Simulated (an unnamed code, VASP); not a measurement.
TiGeSe3: PBEsol and r²SCAN

The system is a crystal of composition TiGeSe3. A relaxation of cell and atoms at the r²SCAN+rVV10 level (10 atoms, 4×4×4 k mesh) took 3.0 min in the unnamed code, on 4 threads of an Arm Neoverse V1.

Starting cell: 10 atoms, space group R3c, edges of 6.893 Å, angles of 57.6°, 21.87 Å³ per atom. Relaxation of cell and atoms, computed with the unnamed code. Further output: fields on a grid. Settings: plane waves to 500 eV with PAW; a 4×4×4 k mesh; no spin polarisation. r²SCAN+rVV10 took 3.0 min on 4 threads of an Arm Neoverse V1. Result: relaxed volume 22.33 Å³/atom, no gap.

The cell is the same as at the start above. Single point with forces, stress and fields on a grid, run with VASP 6.6.1. Settings: plane waves to 500 eV with PAW (Ge_d, Se, Ti_sv); a 4×4×4 k mesh; no spin polarisation; PBEsol. Result: no gap, pressure 0.1 GPa, largest force 0.016 eV/Å.

The r²SCAN+rVV10 run was launched with:
    dft run input.yaml --threads 4 --pin off --max-ram 4608MiB --backend cpu --events-out ev --progress --plain --runs-dir out

Times are wall-clock times, each measured once on a host shared with other jobs, which makes it rough. The times of the unnamed code are those of a development build of December 2026. The results hold for the settings shown, and need not be converged.
